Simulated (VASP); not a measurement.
What LDA and r²SCAN cost for Ag9C8

The system is an interface cell of composition Ag9C8. A run at the r²SCAN level (17 atoms, 6×6×1 k mesh) finished in 42 min in VASP, with 1 MPI rank on an Intel Xeon.

Cell: 17 atoms, edges of 4.889, 4.889 and 21.322 Å, angles of 90°, 90° and 120°. Single point with forces and stress, computed with VASP 6.6.1. Settings: plane waves to 520 eV with PAW (Ag, C); a 9×9×1 k mesh; no spin polarisation. LDA took 17 min with 1 MPI rank on an Intel Xeon Platinum 8375C (Ice Lake). Result: no gap, largest force 0.009 eV/Å.

Another structure of this composition: 17 atoms, edges of 4.911, 4.911 and 21.639 Å, angles of 90°, 90° and 120°. Single point with forces and stress, run with VASP 6.6.1. Settings: plane waves to 580 eV with PAW (Ag, C); a 6×6×1 k mesh; no spin polarisation. r²SCAN took 42 min with 1 MPI rank on an Intel Xeon. Result: no gap, largest force 0.023 eV/Å.

The time of r²SCAN includes a first step with PBE, which took 13 min.

Each step of the r²SCAN run was launched with:
    mpirun -np 1 vasp_std > vasp.out

Each time is the wall time of a single run on a host shared with other jobs, which makes it rough. The results hold for the settings shown, and need not be converged.
